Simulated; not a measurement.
# C3H5AlZn at 4 levels of theory: results, times and hardware

C3H5AlZn has 10 atoms, and is taken here as neutral and with spin multiplicity 1. A run at the CCSD(T)/def2-SVP level (116 basis functions) finished in 30 s, on 2 threads of an Intel Xeon at 2.5 GHz (Skylake/Cascade Lake). Every run below took under a minute.

Neighbour distances include: Zn–Al 2.80 Å, Al–C 1.91 Å, C–C 1.23 to 1.46 Å, Al–H 1.59 Å. Single points, computed with an electronic-structure code. Each run used 2 threads of an Intel Xeon at 2.5 GHz (Skylake/Cascade Lake).

| Method | Basis | Energy (hartree) | Correlation energy (hartree) | HOMO–LUMO gap (eV) | Dipole (D) | Wall time | Notes |
| --- | --- | --- | --- | --- | --- | --- | --- |
| PBE0 | def2-TZVPD (250 functions) | −2138.62780 | – | 4.80 | 2.80 | 24 s | also forces |
| MP2 | def2-TZVPP (269 functions) | −2137.61858 | −1.38620 | – | – | 19 s | 13 frozen orbitals |
| CCSD(T) | def2-SVP (116 functions) | −2136.64363 | −0.86976 | – | – | 30 s | 13 frozen orbitals |

No ratio to PBE0/def2-TZVPD is drawn for MP2/def2-TZVPP or CCSD(T)/def2-SVP, since the runs differ in settings.

Another geometry was used too. Neighbour distances include: Zn–Al 2.50 Å, Al–C 1.96 Å, C–C 1.22 to 1.45 Å, Al–H 1.57 Å. Single point, computed with an electronic-structure code. Settings: def2-SVP (116 functions); no search from other starts. r²SCAN-D4 took 4.2 s on 2 threads of an Intel Xeon at 2.5 GHz (Skylake/Cascade Lake). Result: energy −2138.53969 hartree, HOMO–LUMO gap 3.32 eV.

The CCSD(T)/def2-SVP run was launched with `dft run input.yaml --threads 2 --pin off --max-ram 4350MiB --events-out events.jsonl --progress --plain --runs-dir runs`.

Each time is the wall time of a single run on a shared host, where other jobs can slow it. The times of the program are those of a development build of December 2026. Unless noted, its times include a search for a lower state from other starts. Results belong to these settings; their convergence is not shown here.
